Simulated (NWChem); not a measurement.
# Timings for C2H2F2S: HF and B3LYP

C2H2F2S (SMILES FC1SC1F) has 7 atoms, and is taken here as neutral and with spin multiplicity 1. A run at the B3LYP/6-31G* level took 47 s in NWChem, on 1 thread of an Intel Xeon Platinum 8259CL (Cascade Lake). Every run below took under a minute.

Neighbour distances: C–S 1.80 Å, C–F 1.34 Å, C–C 1.49 Å, C–H 1.09 Å. Single points with forces, computed with NWChem 7.3.0. Each one ran with 1 thread of an Intel Xeon Platinum 8259CL (Cascade Lake).
- HF (3-21G, 53 functions): 4.5 s; energy −669.75577 hartree, HOMO–LUMO gap 14.67 eV, dipole 3.28 D
- B3LYP (6-31G*; Cartesian functions): 47 s; energy −675.23272 hartree

No ratio is drawn from the two times, since the runs differ in settings.

The B3LYP/6-31G* run was launched with `nwchem mymol.nw > mymol.out`.

Each time is the wall time of a single run on a shared host, where other jobs can slow it. The results hold for the settings shown, and need not be converged.
